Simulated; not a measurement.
# B6H5Cl at 2 levels of theory: results, times and hardware

B6H5Cl has 12 atoms, and is taken here with a charge of −2 and with spin multiplicity 3, which need not be its ground state. A run at the r²SCAN-D4/def2-TZVPD level (313 basis functions) finished in 3.2 min, on 4 threads of an Intel Xeon at 2.5 GHz, building on an earlier run. Every run below took under five minutes.

Neighbour distances: B–Cl 1.91 Å, B–B 1.73 to 1.76 Å, B–H 1.23 Å. Single points, run with an electronic-structure code. Settings: def2-TZVPD (313 functions); unrestricted; no search from other starts. Hardware for each run: 4 threads of an Intel Xeon at 2.5 GHz.
- PBE-D4: 2.4 min; energy −611.91408 hartree
- r²SCAN-D4 (started from an earlier run): 3.2 min; energy −612.20643 hartree

No cost ratio is given, since the runs differ in settings. The highest filled level lies above zero in at least one run, where the extra charge is then held only by the finite basis.

The r²SCAN-D4 run was launched with `dft run in.yaml --threads 4 --pin off --events-out ev --progress --plain --max-ram 4787MiB`.

Each time is the wall time of a single run on a shared host, where other jobs can slow it. The times of the program are those of a development build of December 2026. The results hold for the settings shown, and need not be converged.
